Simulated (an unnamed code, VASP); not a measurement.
# What PBEsol and HSE06 cost for BeZnTeSe

The system is an interface cell of composition BeZnTeSe. A run at the HSE06 level (4 atoms, 4×4×2 k mesh) needed 17 min in VASP, with 1 MPI rank on an AMD EPYC (Zen 5).

Cell: 4 atoms, edges of 3.963, 3.963 and 5.638 Å, angles of 90°. Single points with forces and stress, computed with VASP 6.6.1. Settings: plane waves to 520 eV with PAW (Be, Se, Te, Zn); no spin polarisation.
- PBEsol (6×6×4 mesh): 60 s with 1 MPI rank on an Intel Xeon Platinum 8259CL (Cascade Lake); gap 1.45 eV, largest force 0.013 eV/Å
- HSE06 (4×4×2 mesh): 17 min with 1 MPI rank on an AMD EPYC (Zen 5); gap 2.38 eV, largest force 0.156 eV/Å

No cost ratio is given, since the runs differ in hardware and settings. The time of HSE06 includes a first step with PBE, which took 23 s.

The cell is the same as above. Single point with forces, populations and analysis of states, run with the unnamed code. Settings: plane waves to 420 eV with PAW; a 4×4×2 k mesh; no spin polarisation. HSE06 result: gap 2.38 eV, largest force 0.161 eV/Å.

Each step of the HSE06 (VASP) run was launched with `mpirun -np 1 vasp_std > vasp.out`.

Times are wall-clock times, each measured once on a host shared with other jobs, which makes it rough. The unnamed code was a development build of December 2026. Gaps lie between the cell's highest filled and lowest empty level on the k mesh. Results belong to these settings; their convergence is not shown here.
